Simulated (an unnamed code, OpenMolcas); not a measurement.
What LDA and CCSD(T) cost for C2H2FSi

C2H2FSi (SMILES [C]#C[SiH2]F) has 6 atoms, and is taken here as neutral and with spin multiplicity 2. A run at the CCSD(T)/def2-QZVPP level (301 basis functions) needed 3.3 min in the unnamed code, on one NVIDIA H100 GPU and 2 threads of an AMD EPYC 7R13 (Zen 3).

Neighbour distances: Si–F 1.59 Å, Si–C 1.82 Å, C–C 1.21 Å, Si–H 1.48 Å. Single points, computed with the unnamed code. Settings: unrestricted.

Method      Basis                       Energy (hartree)  Correlation energy (hartree)  Dipole (D)  Wall time  Hardware                                            Notes
LDA         def2-TZVPP (163 functions)  −464.18563        –                             –           2.5 s      2 threads, AMD EPYC 7R13 (Zen 3)
revPBE-D4   def2-TZVPP (163 functions)  −466.60943        –                             –           6.0 s      2 threads, AMD EPYC 7R13 (Zen 3)
B97M-V      def2-TZVPP (163 functions)  −466.60583        –                             –           14 s       2 threads, AMD EPYC 7R13 (Zen 3)
r²SCAN-D4   def2-TZVPP (163 functions)  −466.60456        –                             1.11        7.5 s      2 threads, AMD EPYC 7R13 (Zen 3)                    also forces
HSE06-D4    def2-TZVPP (163 functions)  −466.38444        –                             –           5.5 s      2 threads, AMD EPYC 7R13 (Zen 3)
PBE0-D4     def2-TZVPP (163 functions)  −466.39960        –                             –           5.5 s      2 threads, AMD EPYC 7R13 (Zen 3)
r²SCANh-D4  def2-TZVPP (163 functions)  −466.59313        –                             –           8.5 s      2 threads, AMD EPYC 7R13 (Zen 3)
B2PLYP      def2-TZVPP (163 functions)  −466.47934        –                             –           8.5 s      2 threads, AMD EPYC 7R13 (Zen 3)                    8 frozen orbitals
RPA@PBE     def2-TZVPP (163 functions)  −466.24974        −1.02732                      –           7.5 s      2 threads, AMD EPYC 7R13 (Zen 3)                    8 frozen orbitals
CCSD(T)     def2-TZVPP (163 functions)  −465.95365        −0.67035                      –           10 s       1 × NVIDIA H100 + 2 threads, AMD EPYC 7R13 (Zen 3)  8 frozen orbitals
CCSD(T)     def2-QZVPP (301 functions)  −466.01838        −0.71795                      –           3.3 min    1 × NVIDIA H100 + 2 threads, AMD EPYC 7R13 (Zen 3)  8 frozen orbitals

No ratio to LDA/def2-TZVPP is drawn for the higher levels, because of different hardware or settings or searches for a lower state. ⟨S²⟩ of the unrestricted determinant reaches 1.17, against 0.75 for a pure spin state. The T1 diagnostic reaches 0.046, so coupled cluster is less dependable here than usual.

Another geometry was used too. Neighbour distances: Si–F 1.61 Å, Si–C 1.86 Å, C–C 1.20 Å, Si–H 1.45 Å. Single points, run with OpenMolcas 26.06. Each one ran with 1 thread of an Intel Xeon 6975P-C (Granite Rapids).

Method   Basis                    Energy (hartree)  Dipole (D)  Notes
HF       def2-SVP (70 functions)  −464.95456        1.74        unrestricted; also forces
PBE0     def2-SVP (70 functions)  −466.07301        1.46        unrestricted; also forces
CCSD(T)  cc-pVDZ (70 functions)   −465.72383        –           8 frozen orbitals; restricted open-shell

⟨S²⟩ of the unrestricted determinant reaches 1.13, against 0.75 for a pure spin state.

The CCSD(T)/def2-QZVPP run was launched with:
    dft run in.yaml --threads 2 --pin off --events-out ev --progress --plain --max-ram 22528MiB --backend cuda --devices 0, --max-vram 18GiB

Each time is the wall time of a single run on a host shared with other jobs, which makes it rough. Other jobs may have used the GPU too. The times of the unnamed code are those of a development build of December 2026. Unless noted, its times include a search for a lower state from other starts. Results belong to these settings; their convergence is not shown here.
